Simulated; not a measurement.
Sr8Hf8HO24: results and run times by method

The system is a supercell of composition Sr8Hf8HO24. A run at the HSE06 level (41 atoms, 1×1×1 shifted k mesh) needed 16 s, on one NVIDIA GB200 GPU and 8 threads of an Arm Neoverse V2.

Cell: 41 atoms, edges of 8.211 Å, angles of 90°, 13.50 Å³ per atom. Single point with forces, populations and analysis of states, computed with an electronic-structure code. Settings: plane waves to 420 eV with PAW; a 1×1×1 shifted k mesh; spin-polarised; symmetry off. HSE06 took 16 s on one NVIDIA GB200 GPU and 8 threads of an Arm Neoverse V2. Result: gap 2.99 eV, largest force 0.222 eV/Å, net moment 1.00 μB.

Starting cell: 41 atoms, edges of 8.211 Å, angles of 90°, 13.50 Å³ per atom. Its atoms' positions may differ from those above. Relaxation of the atoms, computed with an electronic-structure code. Further output: populations. Settings: plane waves to 420 eV with PAW; a 1×1×1 shifted k mesh; spin-polarised; symmetry off. PBEsol took 11 s on one NVIDIA GB200 GPU and 8 threads of an Arm Neoverse V2. Result: gap 1.22 eV, net moment 1.00 μB.

The HSE06 run was launched with:
    dft run in.yaml --threads 8 --pin off --max-ram 118750MiB --runs-dir r --events-out ev --progress --plain --backend cuda --devices 0, --max-vram 170GiB

Times are wall-clock times, each measured once on a host shared with other jobs, which makes it rough. Other jobs may have used the GPU too. The times of the program are those of a development build of December 2026. With spin, its times can include a search for a lower state. Gaps lie between the cell's highest filled and lowest empty level on the k mesh. The 1×1×1 mesh is coarse, and a denser one would cost more. Results belong to these settings; their convergence is not shown here.
